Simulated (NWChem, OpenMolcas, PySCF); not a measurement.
# Timings for SiHClF2: PBE and more

SiHClF2 (SMILES F[SiH](F)Cl) has 5 atoms, and is taken here as neutral and with spin multiplicity 3, which need not be its ground state.

Neighbour distances: Si–Cl 2.02 Å, Si–F 1.58 Å, Si–H 1.46 Å. Single points, run with OpenMolcas 26.06. Settings: 6-311+G** (110 functions); unrestricted. Each one ran with 1 thread of an Arm Neoverse V1.

| Method | Energy (hartree) | Dipole (D) | Wall time |
| --- | --- | --- | --- |
| BLYP | −949.92176 | 1.49 | 76 s |
| PBE | −949.40915 | 1.30 | 78 s |
| TPSS | −949.98052 | 1.20 | 1.7 min |
| r²SCAN | −949.78157 | 1.63 | 2.1 min |
| HF | −947.82519 | 1.71 | 26 s |
| B3LYP | −949.94636 | 2.27 | 89 s |
| BHLYP | −949.84179 | 1.55 | 66 s |
| PBE0 | −949.45489 | 1.33 | 67 s |

With matching settings and hardware, r²SCAN took about 1.6 times as long as PBE, and PBE0 about 0.86 times. A ratio under one can come from fewer iterations or a quieter host.

The geometry is the same as above. Single points, computed with PySCF 2.14.0. Settings: 6-311+G** (110 functions); unrestricted. Each one ran with 1 thread of an Intel Xeon Platinum 8488C (Sapphire Rapids).

| Method | Energy (hartree) | Dipole (D) | Notes |
| --- | --- | --- | --- |
| ωB97M-V | −949.82385 | 1.59 |  |
| B2PLYP | −949.51256 | – | 12 frozen orbitals |

The geometry is the same as above. Single points, run with NWChem 7.3.0. Settings: 6-311+G** (110 functions); unrestricted.

| Method | Energy (hartree) | Correlation energy (hartree) | Hardware | Notes |
| --- | --- | --- | --- | --- |
| HF | −947.82519 | – | 1 thread, Intel Xeon 6975P-C (Granite Rapids) |  |
| B3LYP | −949.95945 | – | 1 thread, Intel Xeon Platinum 8488C (Sapphire Rapids) |  |
| MP2 | −948.46055 | −0.63536 | 1 thread, Intel Xeon Platinum 8488C (Sapphire Rapids) | 12 frozen orbitals |

No ratio to HF is drawn for B3LYP or MP2, since the runs differ in hardware and settings.

The MP2 run was launched with `python run.py`.

Times are wall-clock times, each measured once on a host shared with other jobs, which makes it rough. The results hold for the settings shown, and need not be converged.
